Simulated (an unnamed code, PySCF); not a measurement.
What r²SCAN and CCSD(T) cost for C3H10BFS

C3H10BFS (SMILES [BH3-][S+](C)C(C)F) has 16 atoms, and is taken here as neutral and with spin multiplicity 1. A run at the CCSD(T)/def2-SVP level (138 basis functions) finished in 23 s in the unnamed code, on 4 threads of an Arm Neoverse V2.

Neighbour distances include: C–S 1.81 to 1.85 Å, B–S 1.95 Å, C–F 1.37 Å, C–C 1.50 Å. Single points, computed with the unnamed code. Hardware for each run: 4 threads of an Arm Neoverse V2.

Method   Basis                       Energy (hartree)  Correlation energy (hartree)  Wall time  Notes
MP2      def2-TZVPP (337 functions)  −642.24778        −1.09246                      8.1 s      10 frozen orbitals
CCSD(T)  def2-SVP (138 functions)    −641.69468        −0.96551                      23 s       10 frozen orbitals

No cost ratio is given, since the runs differ in settings.

Another geometry was used too. Neighbour distances include: C–S 1.82 to 1.85 Å, B–S 1.97 Å, C–F 1.37 Å, C–C 1.51 Å. TDDFT calculation with polarisability and fields on a grid, run with PySCF 2.14.0 (with in-house routines). Settings: def2-SVPD (210 functions); density fitting; PBE0 (6 singlets and 2 triplets). Result: lowest singlet excitation 6.78 eV, HOMO–LUMO gap 8.10 eV.

Another geometry was used too. Neighbour distances include: C–S 1.82 to 1.86 Å, B–S 1.98 Å, C–F 1.36 Å, C–C 1.51 Å. Single point, computed with the unnamed code. Settings: def2-SVP (138 functions); no search from other starts. r²SCAN-D4 took 1.8 s on 4 threads of an Arm Neoverse V2. Result: energy −642.72628 hartree.

The CCSD(T)/def2-SVP run was launched with:
    dft run input.yaml --threads 4 --pin off --max-ram 7830MiB --events-out events.jsonl --progress --plain --runs-dir runs

Times are wall-clock times, each measured once on a host shared with other jobs, which makes it rough. The unnamed code was a development build of December 2026, and later builds may differ in speed. Unless noted, its times include a search for a lower state from other starts. The results hold for the settings shown, and need not be converged.
